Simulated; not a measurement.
# AlNH5Br at 2 levels of theory: results, times and hardware

AlNH5Br has 8 atoms, and is taken here as neutral and with spin multiplicity 1. A geometry optimisation at the B3LYP-D4/def2-SVP level (89 basis functions) needed 28 s, on 2 threads of an Intel Xeon Platinum 8259CL (Cascade Lake).

Neighbour distances at the start: Al–N 1.88 Å, Br–H 1.51 Å, Al–H 1.58 Å, N–H 1.02 Å. No bond of normal length joins AlNH4 and HBr, which come within 2.24 Å. Geometry optimisation, run with an electronic-structure code. Settings: def2-SVP (89 functions). B3LYP-D4 took 28 s on 2 threads of an Intel Xeon Platinum 8259CL (Cascade Lake). Result: energy −2874.06783 hartree, dipole 6.15 D.

Neighbour distances at the start: Al–N 1.77 Å, Br–H 1.51 Å, Al–H 1.57 to 1.58 Å, N–H 1.01 to 1.02 Å. No bond of normal length joins AlNH4 and HBr, which come within 1.86 Å. Geometry optimisation, run with an electronic-structure code. Settings: def2-SVP (89 functions). r²SCAN-D4 took 34 s on 2 threads of an Arm Neoverse V1. Result: energy −2873.86282 hartree, dipole 1.80 D.

The B3LYP-D4 run was launched with `dft run input.yaml --threads 2 --pin off --max-ram 3072MiB --backend cpu --events-out ev --progress --plain --runs-dir out`.

Each time is the wall time of a single run on a shared host, where other jobs can slow it. The program was a development build of December 2026, and later builds may differ in speed. Unless noted, its times include a search for a lower state from other starts. Results belong to these settings; their convergence is not shown here.
